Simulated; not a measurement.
YCuS2: results and run times by method

The system is a crystal of composition YCuS2. A relaxation of cell and atoms at the r²SCAN+rVV10 level (8 atoms, 6×6×6 k mesh) took 2.1 min, on 4 threads of an Arm Neoverse N1. Every run below took under five minutes.

Starting cell: 8 atoms, space group I4_1/amd, edges of 6.373 Å, angles of 130.1°, 130.1° and 73.3°, 18.49 Å³ per atom. Relaxation of cell and atoms, run with an electronic-structure code. Settings: plane waves to 500 eV with PAW; a 6×6×6 k mesh; no spin polarisation. r²SCAN+rVV10 took 2.1 min on 4 threads of an Arm Neoverse N1. Result: relaxed volume 19.06 Å³/atom, gap 0.63 eV.

Starting cell: 8 atoms, space group P1, edges of 6.308, 6.422 and 6.294 Å, angles of 130.1°, 129.1° and 74.4°, 18.39 Å³ per atom. Relaxation of cell and atoms, computed with an electronic-structure code. Further output: fields on a grid. Settings: plane waves to 420 eV with PAW; a 4×4×4 k mesh; no spin polarisation. PBEsol took 92 s on 4 threads of an Arm Neoverse N1. Result: relaxed volume 18.89 Å³/atom, gap 0.83 eV.

The r²SCAN+rVV10 run was launched with:
    dft run input.yaml --threads 4 --pin off --max-ram 4608MiB --backend cpu --events-out ev --progress --plain --runs-dir out

Each time is the wall time of a single run on a shared host, where other jobs can slow it. The program was a development build of December 2026, and later builds may differ in speed. Gaps are read on the k mesh, which can miss the band edges. Results belong to these settings; their convergence is not shown here.
